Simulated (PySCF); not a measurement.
# C2H5PtS at 4 levels of theory: results, times and hardware

C2H5PtS has 9 atoms, and is taken here with a charge of −1 and with spin multiplicity 1. A run at the PBE0 level (103 basis functions) took 4.6 s in PySCF, on 2 threads of an Arm Neoverse V2, building on an earlier run. Every run below took under ten seconds.

Neighbour distances include: Pt–S 2.32 Å, Pt–C 2.10 Å, C–C 1.43 Å, S–H 1.36 Å. Single points with forces, run with PySCF 2.14.0. Settings: Pt def2-SVP with ECP60, S def2-SVP, H def2-SVP, C def2-SVP (103 functions); density fitting; started from an earlier run. Each run used 2 threads of an Arm Neoverse V2.
- TPSS: 7.9 s; energy −596.70038 hartree, HOMO–LUMO gap 3.43 eV
- HF: 1.7 s; energy −594.45019 hartree, HOMO–LUMO gap 10.54 eV
- PBE0: 4.6 s; energy −596.42477 hartree, HOMO–LUMO gap 5.34 eV
- TPSSh: 7.4 s; energy −596.66907 hartree, HOMO–LUMO gap 4.30 eV

No ratio to TPSS is drawn for PBE0 or TPSSh, because of a start from an earlier run. The highest filled level lies above zero in at least one run, where the extra charge is then held only by the finite basis.

The PBE0 run was launched with `OMP_NUM_THREADS=2 python run.py`.

Times are wall-clock times, each measured once on a host shared with other jobs, which makes it rough. Results belong to these settings; their convergence is not shown here.
